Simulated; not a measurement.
# The cost of calculations on CH3AlGa

CH3AlGa (SMILES [CH3][Al][Ga]) has 6 atoms, and is taken here as neutral and with spin multiplicity 2. A run at the CCSD(T)/def2-SVP level (79 basis functions) finished in 38 s, on 1 thread of an Intel Xeon Platinum 8259CL (Cascade Lake). Every run below took under five minutes.

Neighbour distances: Ga–Al 2.70 Å, Al–C 1.99 Å, C–H 1.10 to 1.11 Å. Single points, run with an electronic-structure code. Settings: unrestricted. Each one ran with 1 thread of an Intel Xeon Platinum 8259CL (Cascade Lake).

| Method | Basis | Energy (hartree) | Correlation energy (hartree) | Dipole (D) | Wall time | Notes |
| --- | --- | --- | --- | --- | --- | --- |
| PBE0 | def2-TZVPD (161 functions) | −2206.75092 | – | 1.00 | 88 s | also forces |
| MP2 | def2-TZVPP (163 functions) | −2205.19217 | −0.43090 | – | 99 s | 15 frozen orbitals |
| CCSD(T) | def2-SVP (79 functions) | −2204.80676 | −0.42442 | – | 38 s | 15 frozen orbitals |

No ratio to PBE0/def2-TZVPD is drawn for MP2/def2-TZVPP or CCSD(T)/def2-SVP, since the runs differ in settings. ⟨S²⟩ of the unrestricted determinant reaches 0.93, against 0.75 for a pure spin state.

Another geometry was used too. Neighbour distances: Ga–Al 2.77 Å, Al–C 2.07 Å, C–H 1.10 to 1.11 Å. Single point, computed with an electronic-structure code. Settings: def2-SVP (79 functions); unrestricted; no search from other starts. r²SCAN-D4 took 7.5 s on 1 thread of an Intel Xeon Platinum 8259CL (Cascade Lake). Result: energy −2206.71293 hartree.

The CCSD(T)/def2-SVP run was launched with `dft run input.yaml --threads 1 --pin off --max-ram 2610MiB --events-out events.jsonl --progress --plain --runs-dir runs`.

Each time is the wall time of a single run on a shared host, where other jobs can slow it. The program was a development build of December 2026, and later builds may differ in speed. Unless noted, its times include a search for a lower state from other starts. Results belong to these settings; their convergence is not shown here.
